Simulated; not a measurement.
# K2CO3 at 5 levels of theory: results, times and hardware

The system is a crystal of composition K2CO3. A run at the HSE06 level (12 atoms, 4×4×2 k mesh) took 45 s, on one NVIDIA H100 GPU and 2 threads of an AMD EPYC 7R13 (Zen 3).

Cell: 12 atoms, space group C2/c, edges of 5.742, 5.742 and 6.750 Å, angles of 95.3°, 95.3° and 121.7°, 15.49 Å³ per atom. Single points with forces, stress and bands on a path, run with an electronic-structure code. Settings: no spin polarisation. Each run used one NVIDIA H100 GPU and 2 threads of an AMD EPYC 7R13 (Zen 3).
- PBE (plane waves to 420 eV with PAW; 6×6×4 mesh): 6.7 s; gap 4.07 eV, pressure 2.9 GPa, largest force 0.499 eV/Å
- r²SCAN (plane waves to 500 eV with PAW; 6×6×4 mesh): 8.2 s; gap 4.61 eV, pressure 0.0 GPa, largest force 0.002 eV/Å
- HSE06 (plane waves to 420 eV with PAW; 4×4×2 mesh): 45 s; gap 5.80 eV, pressure −0.1 GPa, largest force 0.497 eV/Å
- PBE0 (plane waves to 420 eV with PAW; 4×4×2 mesh): 28 s; gap 6.56 eV, pressure −0.1 GPa, largest force 0.498 eV/Å

No ratio to PBE is drawn for r²SCAN, HSE06 or PBE0, since the runs differ in settings.

Starting cell: 12 atoms, space group C2/c, edges of 5.713, 5.713 and 6.791 Å, angles of 95.1°, 95.1° and 121.6°, 15.47 Å³ per atom. Relaxation of cell and atoms, computed with an electronic-structure code. Settings: plane waves to 500 eV with PAW; a 6×6×4 k mesh; no spin polarisation. r²SCAN+rVV10 took 2.0 min on 4 threads of an Arm Neoverse V1. Result: relaxed volume 15.09 Å³/atom, gap 4.66 eV.

The r²SCAN+rVV10 run was launched with `dft run input.yaml --threads 4 --pin off --max-ram 4608MiB --backend cpu --events-out ev --progress --plain --runs-dir out`.

Times are wall-clock times, each measured once on a shared host, where other jobs can slow it. Other jobs may have used the GPU too. The times of the program are those of a development build of December 2026. Gaps are read on the k mesh, which can miss the band edges. The results hold for the settings shown, and need not be converged.
